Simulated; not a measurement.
# Timings for C7H14: PBE, CCSD(T) and more

C7H14 has 21 atoms, and is taken here with a charge of +1 and with spin multiplicity 2. A run at the CCSD(T)/def2-TZVPP level (413 basis functions) took 6.1 min, on one NVIDIA H100 GPU and 2 threads of an AMD EPYC 7R13 (Zen 3). Every run below took under ten minutes.

Neighbour distances: C–C 1.33 to 1.53 Å, C–H 1.08 to 1.09 Å. Single points, run with an electronic-structure code. Settings: unrestricted. Hardware for each run: one NVIDIA H100 GPU and 2 threads of an AMD EPYC 7R13 (Zen 3).

| Method | Basis | Energy (hartree) | Correlation energy (hartree) | Wall time | Notes |
| --- | --- | --- | --- | --- | --- |
| PBE-D4 | def2-TZVPP (413 functions) | −274.55057 | – | 8.0 s |  |
| r²SCAN-D4 | def2-TZVPP (413 functions) | −274.76347 | – | 8.0 s |  |
| B3LYP-D4 | def2-TZVPP (413 functions) | −274.96864 | – | 6.0 s |  |
| PBE0-D4 | def2-TZVPP (413 functions) | −274.59957 | – | 6.0 s |  |
| ωB97M-V | def2-TZVPP (413 functions) | −274.76999 | – | 8.5 s |  |
| B2PLYP | def2-TZVPP (413 functions) | −274.65794 | – | 6.0 s | 7 frozen orbitals |
| MP2 | def2-QZVPP (819 functions) | −274.26633 | −1.22788 | 16 s | 7 frozen orbitals |
| CCSD(T) | def2-TZVPP (413 functions) | −274.31058 | −1.28498 | 6.1 min | 7 frozen orbitals |

No ratio to PBE-D4/def2-TZVPP is drawn for the higher levels, because of different settings or searches for a lower state.

The CCSD(T)/def2-TZVPP run was launched with `dft run in.yaml --threads 2 --pin off --events-out ev --progress --plain --max-ram 32768MiB --backend cuda --devices 0, --max-vram 18GiB`.

Each time is the wall time of a single run on a shared host, where other jobs can slow it. Other jobs may have used the GPU too. The times of the program are those of a development build of December 2026. Unless noted, its times include a search for a lower state from other starts. The results hold for the settings shown, and need not be converged.
